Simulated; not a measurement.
# How long does CCSD(T) take for CH9AlN2?

CH9AlN2 has 13 atoms, and is taken here as neutral and with spin multiplicity 1. A run at the CCSD(T)/def2-TZVPP level (261 basis functions) needed 4.2 min, on 4 threads of an AMD EPYC. Every run below took under five minutes.

Neighbour distances include: Al–N 1.77 Å, Al–C 2.12 Å, Al–H 1.66 to 1.77 Å, N–H 1.01 Å. The geometry comes from a search for a transition state. Single points, run with an electronic-structure code. Each one ran with 4 threads of an AMD EPYC.

| Method | Basis | Energy (hartree) | Correlation energy (hartree) | HOMO–LUMO gap (eV) | Wall time | Notes |
| --- | --- | --- | --- | --- | --- | --- |
| BLYP-D4 | def2-TZVPP (261 functions) | −395.48482 | – | – | 5.5 s |  |
| PBE-D4 | def2-TZVPP (261 functions) | −395.20573 | – | – | 5.5 s |  |
| B97M-V | def2-TZVPP (261 functions) | −395.46242 | – | – | 16 s |  |
| r²SCAN-D4 | def2-TZVPP (261 functions) | −395.42601 | – | – | 9.0 s |  |
| HF | STO-3G (33 functions) | −389.03842 | – | – | 0.67 s |  |
| B3LYP-D4 | def2-TZVPP (261 functions) | −395.58312 | – | – | 9.1 s |  |
| PBE0-D4 | def2-TZVPP (261 functions) | −395.24342 | – | 7.07 | 9.0 s |  |
| ωB97M-V | def2-TZVPP (261 functions) | −395.43183 | – | – | 18 s |  |
| PBE-QIDH | def2-TZVPP (261 functions) | −395.12926 | – | – | 20 s | 8 frozen orbitals |
| MP2 | def2-QZVPP (511 functions) | −394.78900 | −0.79230 | – | 56 s | 8 frozen orbitals |
| RPA@PBE | def2-TZVPP (261 functions) | −395.17361 | −1.23632 | – | 19 s | 8 frozen orbitals |
| CCSD(T) | def2-TZVPP (261 functions) | −394.79185 | −0.81126 | – | 4.2 min | 8 frozen orbitals |

At the same numerical settings on the same kind of machine, PBE-QIDH/def2-TZVPP took about 3.6 times as long as PBE-D4/def2-TZVPP, RPA@PBE/def2-TZVPP about 3.5 times and CCSD(T)/def2-TZVPP about 46 times. No ratio to PBE-D4/def2-TZVPP is drawn for MP2/def2-QZVPP, since the runs differ in settings.

The CCSD(T)/def2-TZVPP run was launched with `dft run in.yaml --threads 4 --pin off --events-out ev --progress --plain --max-ram 9574MiB`.

Each time is the wall time of a single run on a shared host, where other jobs can slow it. The program was a development build of December 2026, and later builds may differ in speed. Unless noted, its times include a search for a lower state from other starts. Results belong to these settings; their convergence is not shown here.
